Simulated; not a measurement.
How long does HSE06 take for AlSi23?

The system is a supercell of composition AlSi23 with a charge of −1 per cell. A run at the HSE06 level (24 atoms, 1×1×1 shifted k mesh) needed 5.0 s, on one NVIDIA H100 GPU and 4 threads of an AMD EPYC 7R13 (Zen 3). Every run below took under a minute.

Cell: 24 atoms, edges of 7.683, 7.683 and 11.525 Å, angles of 60°, 20.04 Å³ per atom. Single points with forces, populations and analysis of states, computed with an electronic-structure code. Settings: a 1×1×1 shifted k mesh; no spin polarisation; symmetry off.

Method  Basis        Gap (eV)  Largest force (eV/Å)  Wall time  Hardware
r²SCAN  PAW, 500 eV  1.16      0.036                 10 s       4 threads, AMD EPYC 7R13 (Zen 3)
HSE06   PAW, 420 eV  –         0.073                 5.0 s      1 × NVIDIA H100 + 4 threads, AMD EPYC 7R13 (Zen 3)

No cost ratio is given, since the runs differ in hardware and settings. At one k point in this cell, the results of HSE06 may be off.

The HSE06 run was launched with:
    dft run in.yaml --threads 4 --pin off --max-ram 42750MiB --runs-dir r --events-out ev --progress --plain --backend cuda --devices 0, --max-vram 37GiB

Times are wall-clock times, each measured once on a shared host, where other jobs can slow it. Other jobs may have used the GPU too. The times of the program are those of a development build of December 2026. Gaps lie between the cell's highest filled and lowest empty level on the k mesh. The 1×1×1 mesh is coarse, and a denser one would cost more. The results hold for the settings shown, and need not be converged.
